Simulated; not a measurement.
# How long does r²SCAN take for CHClSiZn?

CHClSiZn has 5 atoms, and is taken here as neutral and with spin multiplicity 1. A run at the r²SCAN-D4/def2-SVP level (86 basis functions) needed 2.5 s, on 2 threads of an AMD EPYC 7R43 (Zen 3).

Neighbour distances include: Zn–Cl 2.72 Å, Zn–Si 2.37 Å, C–Cl 1.77 Å, Si–C 1.77 Å. Single points, run with an electronic-structure code. Each run used 2 threads of an AMD EPYC 7R43 (Zen 3).
- r²SCAN-D4 (def2-SVP, 86 functions; no search from other starts): 2.5 s; energy −2567.09181 hartree, HOMO–LUMO gap 1.94 eV
- HF (STO-3G, 42 functions): 2.3 s; energy −2535.30941 hartree

No cost ratio is given, since the runs differ in settings.

The r²SCAN-D4/def2-SVP run was launched with `dft run input.yaml --threads 2 --pin off --max-ram 4350MiB --events-out events.jsonl --progress --plain --runs-dir runs`.

Each time is the wall time of a single run on a host shared with other jobs, which makes it rough. The program was a development build of December 2026, and later builds may differ in speed. Unless noted, its times include a search for a lower state from other starts. The results hold for the settings shown, and need not be converged.
